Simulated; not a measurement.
# What HF and r²SCAN cost for BeGaH3SO

BeGaH3SO has 7 atoms, and is taken here as neutral and with spin multiplicity 1. A run at the r²SCAN-D4/def2-SVP level (88 basis functions) needed 1.7 s, on 2 threads of an Arm Neoverse V1.

Neighbour distances: Ga–O 1.80 Å, Be–O 1.42 Å, S–H 1.33 Å, Be–H 1.27 Å. No bond of normal length joins BeGaHO and H2S, which come within 2.74 Å. Single points, run with an electronic-structure code. Hardware for each run: 2 threads of an Arm Neoverse V1.
- r²SCAN-D4 (def2-SVP, 88 functions; no search from other starts): 1.7 s; energy −2414.37322 hartree
- HF (STO-3G, 40 functions): 0.95 s; energy −2384.13247 hartree

No ratio is drawn from the two times, since the runs differ in settings.

The r²SCAN-D4/def2-SVP run was launched with `dft run input.yaml --threads 2 --pin off --max-ram 4350MiB --events-out events.jsonl --progress --plain --runs-dir runs`.

Each time is the wall time of a single run on a shared host, where other jobs can slow it. The program was a development build of December 2026, and later builds may differ in speed. Unless noted, its times include a search for a lower state from other starts. The results hold for the settings shown, and need not be converged.
